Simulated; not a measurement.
# C2H6O2Si at 11 levels of theory: results, times and hardware

C2H6O2Si (SMILES CO[SiH]1CO1) has 11 atoms, and is taken here as neutral and with spin multiplicity 1. A run at the CCSD(T)/def2-TZVPP level (250 basis functions) took 1.8 min, on 4 threads of an Arm Neoverse V2. Every run below took under five minutes.

Neighbour distances include: Si–O 1.62 to 1.64 Å, Si–C 1.79 Å, C–O 1.41 to 1.50 Å, Si–H 1.48 Å. Single points, computed with an electronic-structure code. Each run used 4 threads of an Arm Neoverse V2.

| Method | Basis | Energy (hartree) | Correlation energy (hartree) | HOMO–LUMO gap (eV) | Dipole (D) | Wall time | Notes |
| --- | --- | --- | --- | --- | --- | --- | --- |
| LDA | def2-TZVPP (250 functions) | −516.90614 | – | 5.58 | – | 0.95 s |  |
| revPBE-D4 | def2-TZVPP (250 functions) | −519.77252 | – | 5.68 | – | 1.5 s |  |
| B97M-V | def2-TZVPP (250 functions) | −519.76755 | – | 6.17 | – | 7.0 s |  |
| r²SCAN-D4 | def2-TZVPP (250 functions) | −519.73929 | – | 6.25 | 2.44 | 3.6 s | also forces |
| CAM-B3LYP-D4 | def2-TZVPP (250 functions) | −519.80726 | – | 10.17 | – | 2.2 s |  |
| HSE06-D4 | def2-TZVPP (250 functions) | −519.49161 | – | 7.07 | – | 2.3 s |  |
| PBE0-D4 | def2-TZVPP (250 functions) | −519.50998 | – | 7.84 | – | 2.1 s |  |
| B2PLYP | def2-TZVPP (250 functions) | −519.59596 | – | – | – | 3.9 s | 9 frozen orbitals |
| MP2 | def2-QZVPP (478 functions) | −519.02890 | −0.99752 | – | – | 15 s | 9 frozen orbitals |
| RPA@PBE | def2-TZVPP (250 functions) | −519.44523 | −1.49795 | – | – | 3.8 s | 9 frozen orbitals |
| CCSD(T) | def2-TZVPP (250 functions) | −519.00933 | −0.99876 | – | – | 1.8 min | 9 frozen orbitals |

On like hardware and at like settings, B2PLYP/def2-TZVPP took about 2.6 times as long as revPBE-D4/def2-TZVPP, RPA@PBE/def2-TZVPP about 2.5 times and CCSD(T)/def2-TZVPP about 71 times. No ratio to revPBE-D4/def2-TZVPP is drawn for r²SCAN-D4/def2-TZVPP or MP2/def2-QZVPP, since the runs differ in settings.

The CCSD(T)/def2-TZVPP run was launched with `dft run in.yaml --threads 4 --pin off --events-out ev --progress --plain --max-ram 10444MiB`.

Each time is the wall time of a single run on a shared host, where other jobs can slow it. The program was a development build of December 2026, and later builds may differ in speed. Unless noted, its times include a search for a lower state from other starts. Results belong to these settings; their convergence is not shown here.
